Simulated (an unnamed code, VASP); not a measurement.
# The cost of calculations on PtS

The system is a crystal of composition PtS. A relaxation of cell and atoms at the B3LYP level (2 atoms, 5×5×5 k mesh) finished in 27 s in the unnamed code, on one NVIDIA H100 GPU and 2 threads of an AMD EPYC 7R13 (Zen 3).

Starting cell: 2 atoms, space group Fm-3m, edges of 3.772 Å, angles of 60°, 18.98 Å³ per atom. Relaxations of cell and atoms, computed with the unnamed code. Settings: plane waves to 420 eV with PAW; no spin polarisation.

| Method | k mesh | Relaxed volume (Å³/atom) | Gap (eV) | Wall time | Hardware |
| --- | --- | --- | --- | --- | --- |
| PBE | 9×9×9 | 16.12 | none | 4.1 s | 2 threads, Arm Neoverse V1 |
| HF | 5×5×5 | 16.51 | none | 56 s | 1 × NVIDIA H100 + 2 threads, AMD EPYC 7R13 (Zen 3) |
| B3LYP | 5×5×5 | 16.70 | none | 27 s | 1 × NVIDIA H100 + 2 threads, AMD EPYC 7R13 (Zen 3) |
| HSE06 | 5×5×5 | 15.60 | none | 66 s | 1 × NVIDIA H100 + 2 threads, AMD EPYC 7R13 (Zen 3) |
| PBE0 | 5×5×5 | 15.60 | none | 41 s | 1 × NVIDIA H100 + 2 threads, AMD EPYC 7R13 (Zen 3) |

No ratio to PBE is drawn for B3LYP, HSE06 or PBE0, since the runs differ in hardware and settings.

The cell is the same as at the start above. Single points, computed with VASP 6.6.1.

| Method | Basis | k mesh | Gap (eV) | Pressure (GPa) | Notes |
| --- | --- | --- | --- | --- | --- |
| PBE | PAW (Pt, S), 520 eV | 5×5×5 | none | −16.1 | no spin polarisation; also fields on a grid |
| r²SCAN | PAW (Pt, S), 520 eV | 6×6×6 | none | −18.3 | spin-polarised; also populations |
| PBE0 | PAW (Pt, S), 400 eV | 5×5×5 | none | −20.4 | no spin polarisation |

Starting cell: 2 atoms, space group Fm-3m, edges of 3.518 Å, angles of 60°, 15.39 Å³ per atom. Relaxation of cell and atoms, run with the unnamed code. Settings: plane waves to 500 eV with PAW; an 8×8×8 k mesh; no spin polarisation. r²SCAN+rVV10 took 6.2 s on 2 threads of an AMD EPYC 7R13 (Zen 3). Result: relaxed volume 15.60 Å³/atom, no gap.

The r²SCAN+rVV10 run was launched with `dft run input.yaml --threads 2 --pin off --max-ram 29491MiB --backend cpu --events-out ev --progress --plain --runs-dir out`.

Each time is the wall time of a single run on a host shared with other jobs, which makes it rough. Other jobs may have used the GPU too. The times of the unnamed code are those of a development build of December 2026. The results hold for the settings shown, and need not be converged.
